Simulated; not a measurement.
The cost of calculations on CO2

The system is a crystal of composition CO2. A run at the r²SCAN level (12 atoms, 5×5×4 k mesh) finished in 17 s, on 1 thread of an Intel Xeon Platinum 8488C (Sapphire Rapids). Every run below took under a minute.

Cell: 12 atoms, space group P4_2/mnm, edges of 4.335, 4.335 and 6.102 Å, angles of 90°, 9.56 Å³ per atom. Single points with forces, stress, populations and field gradients, run with an electronic-structure code. Settings: a 5×5×4 k mesh; no spin polarisation. Each one ran with 1 thread of an Intel Xeon Platinum 8488C (Sapphire Rapids).

Method  Basis        Gap (eV)  Pressure (GPa)  Largest force (eV/Å)  Wall time
PBEsol  PAW, 420 eV  6.46      15.2            0.011                 9.2 s
r²SCAN  PAW, 500 eV  7.14      13.0            0.854                 17 s

No ratio is drawn from the two times, since the runs differ in settings.

The r²SCAN run was launched with:
    dft run input.yaml --threads 1 --pin off --max-ram 2560MiB --backend cpu --events-out ev --progress --plain --runs-dir out

Times are wall-clock times, each measured once on a host shared with other jobs, which makes it rough. The times of the program are those of a development build of December 2026. Gaps are read on the k mesh, which can miss the band edges. Results belong to these settings; their convergence is not shown here.
